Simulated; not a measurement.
# Cu2I2: results and run times by method

Cu2I2 has 4 atoms, and is taken here as neutral and with spin multiplicity 1. A run at the CCSD(T)/def2-SVP level (114 basis functions) finished in 17 s, on 4 threads of an Arm Neoverse V2, building on an earlier run. Every run below took under a minute.

Neighbour distances: Cu–I 2.54 Å, Cu–Cu 2.37 Å. Single points, run with an electronic-structure code. Settings: no search from other starts; core potential; started from an earlier run. Hardware for each run: 4 threads of an Arm Neoverse V2.

| Method | Basis | Energy (hartree) | Correlation energy (hartree) | HOMO–LUMO gap (eV) | Wall time | Notes |
| --- | --- | --- | --- | --- | --- | --- |
| PBE-D4 | def2-TZVP (190 functions) | −3876.13562 | – | 2.96 | 2.6 s |  |
| B97M-V | def2-TZVP (190 functions) | −3875.92126 | – | 3.25 | 13 s |  |
| r²SCAN-D4 | def2-TZVP (190 functions) | −3876.84738 | – | 3.37 | 8.5 s | also forces |
| B3LYP-D4 | def2-TZVP (190 functions) | −3876.93102 | – | 4.75 | 10 s |  |
| HSE06-D4 | def2-TZVP (190 functions) | −3876.17377 | – | 4.57 | 10 s |  |
| PBE0-D4 | def2-TZVP (190 functions) | −3876.18263 | – | 5.32 | 11 s |  |
| PBE-QIDH | def2-TZVP (190 functions) | −3875.30715 | – | – | 11 s | 26 frozen orbitals |
| MP2 | def2-TZVP (190 functions) | −3873.21682 | −1.85273 | – | 12 s | 26 frozen orbitals |
| RPA@PBE | def2-TZVP (190 functions) | −3873.50808 | −2.26186 | – | 14 s | 26 frozen orbitals |
| CCSD(T) | def2-SVP (114 functions) | −3871.72486 | −0.83181 | – | 17 s | 26 frozen orbitals |

No ratio to PBE-D4/def2-TZVP is drawn for the higher levels, because of different settings or a start from an earlier run.

The CCSD(T)/def2-SVP run was launched with `dft run in.yaml --threads 4 --pin off --events-out ev --progress --plain --max-ram 3916MiB`.

Times are wall-clock times, each measured once on a shared host, where other jobs can slow it. The program was a development build of December 2026, and later builds may differ in speed. The results hold for the settings shown, and need not be converged.
